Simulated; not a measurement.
# C14H16Cr at 8 levels of theory: results, times and hardware

C14H16Cr has 31 atoms, and is taken here with a charge of +1 and with spin multiplicity 4, which need not be its ground state. A run at the RPA@PBE/def2-TZVP level (575 basis functions) finished in 9.5 s, on one NVIDIA H100 GPU and 2 threads of an AMD EPYC 7R13 (Zen 3), building on an earlier run. Every run below took under ten seconds.

Neighbour distances: Cr–C 2.22 to 2.39 Å, C–C 1.41 to 1.50 Å, C–H 1.10 to 1.11 Å. Single points, run with an electronic-structure code. Settings: unrestricted; no search from other starts. Hardware for each run: one NVIDIA H100 GPU and 2 threads of an AMD EPYC 7R13 (Zen 3).

| Method | Basis | Energy (hartree) | Correlation energy (hartree) | Wall time | Notes |
| --- | --- | --- | --- | --- | --- |
| PBE-D4 | def2-TZVP (575 functions) | −1586.70095 | – | 4.1 s | density fitting; started from an earlier run |
| r²SCAN-D4 | def2-TZVP (575 functions) | −1587.28454 | – | 6.5 s | density fitting; started from an earlier run |
| HF | 6-31G (185 functions) | −1582.25199 | – | 2.6 s |  |
| BHLYP-D4 | def2-TZVP (575 functions) | −1587.23330 | – | 7.5 s | density fitting; started from an earlier run |
| HSE06-D4 | def2-TZVP (575 functions) | −1586.72155 | – | 5.5 s | density fitting; started from an earlier run |
| PBE0-D4 | def2-TZVP (575 functions) | −1586.76252 | – | 4.1 s | density fitting; started from an earlier run |
| MP2 | def2-TZVP (575 functions) | −1585.38889 | −2.64369 | 8.0 s | 19 frozen orbitals; started from an earlier run |
| RPA@PBE | def2-TZVP (575 functions) | −1586.75738 | −4.23301 | 9.5 s | 19 frozen orbitals; started from an earlier run |

No ratio to PBE-D4/def2-TZVP is drawn for the higher levels, because of different settings or a start from an earlier run. ⟨S²⟩ of the unrestricted determinant reaches 4.49, against 3.75 for a pure spin state.

The RPA@PBE/def2-TZVP run was launched with `dft run in.yaml --threads 2 --pin off --events-out ev --progress --plain --max-ram 22528MiB --backend cuda --devices 0, --max-vram 18GiB`.

Each time is the wall time of a single run on a host shared with other jobs, which makes it rough. Other jobs may have used the GPU too. The program was a development build of December 2026, and later builds may differ in speed. The results hold for the settings shown, and need not be converged.
